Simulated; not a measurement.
Timings for C2H2MgO: PBE, CCSD(T) and more

C2H2MgO (SMILES C#[C][Mg][OH]) has 6 atoms, and is taken here as neutral and with spin multiplicity 1. A run at the CCSD(T)/def2-TZVPP level (153 basis functions) needed 52 s, on 2 threads of an Arm Neoverse N1. Every run below took under a minute.

Neighbour distances include: Mg–O 1.75 Å, Mg–C 2.01 Å, C–C 1.21 Å, O–H 0.95 Å. Single points, computed with an electronic-structure code. Settings: def2-TZVPP (153 functions). Hardware for each run: 2 threads of an Arm Neoverse N1.

Method     Energy (hartree)  Correlation energy (hartree)  HOMO–LUMO gap (eV)  Wall time  Notes
PBE-D4     −352.45857        –                             –                   2.9 s
r²SCAN-D4  −352.65415        –                             –                   4.6 s
B3LYP-D4   −352.79648        –                             –                   3.2 s
PBE0-D4    −352.47907        –                             6.93                2.9 s
ωB97M-V    −352.70589        –                             –                   11 s
CCSD(T)    −352.21257        −0.78392                      –                   52 s       4 frozen orbitals

At the same numerical settings on the same kind of machine, r²SCAN-D4 took about 1.6 times as long as PBE-D4, ωB97M-V about 3.7 times and CCSD(T) about 18 times.

The CCSD(T) run was launched with:
    dft run in.yaml --threads 2 --pin off --events-out ev --progress --plain --max-ram 4352MiB

Each time is the wall time of a single run on a host shared with other jobs, which makes it rough. The times of the program are those of a development build of December 2026. Unless noted, its times include a search for a lower state from other starts. Results belong to these settings; their convergence is not shown here.
